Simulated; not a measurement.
# The cost of calculations on Si46C48N

The system is a supercell of composition Si46C48N with a charge of +1 per cell. A run at the HSE06 level (95 atoms, 1×1×1 shifted k mesh) took 29 s, on one NVIDIA H100 GPU and 4 threads of an AMD EPYC 7R13 (Zen 3).

Cell: 95 atoms, edges of 9.234, 10.663 and 10.076 Å, angles of 90°, 10.44 Å³ per atom. Single point with forces, populations and analysis of states, computed with an electronic-structure code. Settings: plane waves to 420 eV with PAW; a 1×1×1 shifted k mesh; no spin polarisation; symmetry off. HSE06 took 29 s on one NVIDIA H100 GPU and 4 threads of an AMD EPYC 7R13 (Zen 3). Result: gap 0.53 eV, largest force 0.211 eV/Å.

At one k point in this cell, the results of HSE06 may be off.

Starting cell: 95 atoms, edges of 9.234, 10.663 and 10.076 Å, angles of 90°, 10.44 Å³ per atom. Its atoms' positions may differ from those above. Relaxation of the atoms, run with an electronic-structure code. Further output: populations. Settings: plane waves to 420 eV with PAW; a 1×1×1 shifted k mesh; no spin polarisation; symmetry off. PBEsol took 7.2 s on one NVIDIA H100 GPU and 4 threads of an AMD EPYC 7R13 (Zen 3). Result: gap 0.16 eV.

The HSE06 run was launched with `dft run in.yaml --threads 4 --pin off --max-ram 42750MiB --runs-dir r --events-out ev --progress --plain --backend cuda --devices 0, --max-vram 37GiB`.

Each time is the wall time of a single run on a shared host, where other jobs can slow it. Other jobs may have used the GPU too. The program was a development build of December 2026, and later builds may differ in speed. Gaps lie between the cell's highest filled and lowest empty level on the k mesh. The results hold for the settings shown, and need not be converged.
